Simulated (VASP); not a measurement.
# What PBEsol and HSE06 cost for PtInNS2

The system is a slab of composition PtInNS2. A run at the HSE06 level (5 atoms, 6×6×1 k mesh) finished in 5.5 min in VASP, on one NVIDIA H100 GPU and 1 MPI rank on an AMD EPYC 7R13 (Zen 3).

Cell: 5 atoms, edges of 3.527, 3.527 and 34.900 Å, angles of 90°, 90° and 120°. Single points with forces and stress, run with VASP 6.6.1. Settings: plane waves to 520 eV with PAW (In_d, N, Pt, S); a 6×6×1 k mesh; no spin polarisation. Each one ran with one NVIDIA H100 GPU and 1 MPI rank on an AMD EPYC 7R13 (Zen 3).
- PBEsol (also fields on a grid): 40 s; gap 0.96 eV, largest force 0.092 eV/Å
- HSE06: 5.5 min; gap 1.48 eV, largest force 0.275 eV/Å

No cost ratio is given, since the runs differ in settings. The gap is 0.52 eV wider with HSE06 than with PBEsol. The time of HSE06 includes a first step with PBE, which took 31 s. A busy host probably lengthened the runs of PBEsol and HSE06.

Each step of the HSE06 run was launched with `mpirun -np 1 vasp_std > vasp.out`.

Times are wall-clock times, each measured once on a shared host, where other jobs can slow it. Other jobs may have used the GPU too. Gaps lie between the cell's highest filled and lowest empty level on the k mesh. The results hold for the settings shown, and need not be converged.
